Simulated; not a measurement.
# Timings for CBClO: r²SCAN, CCSD(T) and more

CBClO (SMILES O=C=BCl) has 4 atoms, and is taken here as neutral and with spin multiplicity 3, which need not be its ground state. A run at the CCSD(T)/def2-TZVPP level (135 basis functions) finished in 12 s, on 2 threads of an Arm Neoverse V1. Every run below took under a minute.

Neighbour distances: B–Cl 1.69 Å, C–O 1.18 Å, B–C 1.38 Å. Single points, run with an electronic-structure code. Settings: unrestricted. Each one ran with 2 threads of an Arm Neoverse V1.

| Method | Basis | Energy (hartree) | Correlation energy (hartree) | Dipole (D) | Wall time | Notes |
| --- | --- | --- | --- | --- | --- | --- |
| PBE0 | def2-TZVPD (160 functions) | −598.09212 | – | 1.62 | 3.9 s | also forces |
| CCSD(T) | def2-TZVPP (135 functions) | −597.62192 | −0.67285 | – | 12 s | 8 frozen orbitals |

No ratio is drawn from the two times, since the runs differ in settings.

Another geometry was used too. Neighbour distances: B–Cl 1.66 Å, C–O 1.19 Å, B–C 1.38 Å. Single point, run with an electronic-structure code. Settings: def2-SVP (60 functions); unrestricted; no search from other starts. r²SCAN-D4 took 1.2 s on 2 threads of an Arm Neoverse V1. Result: energy −597.98405 hartree.

The CCSD(T)/def2-TZVPP run was launched with `dft run input.yaml --threads 2 --pin off --max-ram 4350MiB --events-out events.jsonl --progress --plain --runs-dir runs`.

Times are wall-clock times, each measured once on a host shared with other jobs, which makes it rough. The program was a development build of December 2026, and later builds may differ in speed. Unless noted, its times include a search for a lower state from other starts. Results belong to these settings; their convergence is not shown here.
